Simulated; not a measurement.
# How long does PBE0 take for Si2F3?

Si2F3 has 5 atoms, and is taken here as neutral and with spin multiplicity 2. A run at the PBE0-D4/def2-TZVPD level (206 basis functions) took 3.1 s, on 4 threads of an Intel Xeon Platinum 8488C (Sapphire Rapids). Every run below took under ten seconds.

Neighbour distances: Si–Si 2.26 Å, Si–F 1.70 to 1.75 Å. Single points, run with an electronic-structure code. Settings: def2-TZVPD (206 functions); unrestricted; no search from other starts. Each one ran with 4 threads of an Intel Xeon Platinum 8488C (Sapphire Rapids).
- PBE-D4 (started from an earlier run): 1.8 s; energy −878.19969 hartree
- r²SCAN-D4 (started from an earlier run): 3.3 s; energy −878.58544 hartree
- PBE0-D4: 3.1 s; energy −878.23099 hartree

No ratio to PBE-D4 is drawn for r²SCAN-D4 or PBE0-D4, because of different settings or a start from an earlier run.

The PBE0-D4 run was launched with `dft run in.yaml --threads 4 --pin off --events-out ev --progress --plain --max-ram 4787MiB`.

Times are wall-clock times, each measured once on a shared host, where other jobs can slow it. The times of the program are those of a development build of December 2026. The results hold for the settings shown, and need not be converged.
